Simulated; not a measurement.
# CH5FOSi at 2 levels of theory: results, times and hardware

CH5FOSi (SMILES FCO[SiH3]) has 9 atoms, and is taken here as neutral and with spin multiplicity 3, which need not be its ground state. A run at the r²SCAN0-D3(BJ)-ATM/6-31++G** level (106 basis functions) finished in 43 s, on 2 threads of an Arm Neoverse V1. Every run below took under a minute.

Neighbour distances include: Si–O 1.66 Å, C–F 1.38 Å, C–O 1.37 Å, Si–H 1.48 to 1.49 Å. Single point, computed with an electronic-structure code. Settings: 6-31++G** (106 functions); unrestricted. r²SCAN0-D3(BJ)-ATM took 43 s on 2 threads of an Arm Neoverse V1. Result: energy −505.25668 hartree.

Another geometry was used too. Neighbour distances include: Si–O 1.59 Å, C–F 1.32 Å, C–O 1.31 Å, Si–H 1.42 to 1.43 Å. The geometry need not be a minimum. Single point with forces, computed with an electronic-structure code. Settings: 6-31G (50 functions); unrestricted; density fitting. ωB97X took 7.0 s on 2 threads of an Arm Neoverse V1. Result: energy −505.16440 hartree, dipole 3.64 D.

The r²SCAN0-D3(BJ)-ATM/6-31++G** run was launched with `dft run in.yaml --threads 2 --pin off --events-out ev --progress --plain --max-ram 4352MiB`.

Each time is the wall time of a single run on a host shared with other jobs, which makes it rough. The times of the program are those of a development build of December 2026. Unless noted, its times include a search for a lower state from other starts. Results belong to these settings; their convergence is not shown here.
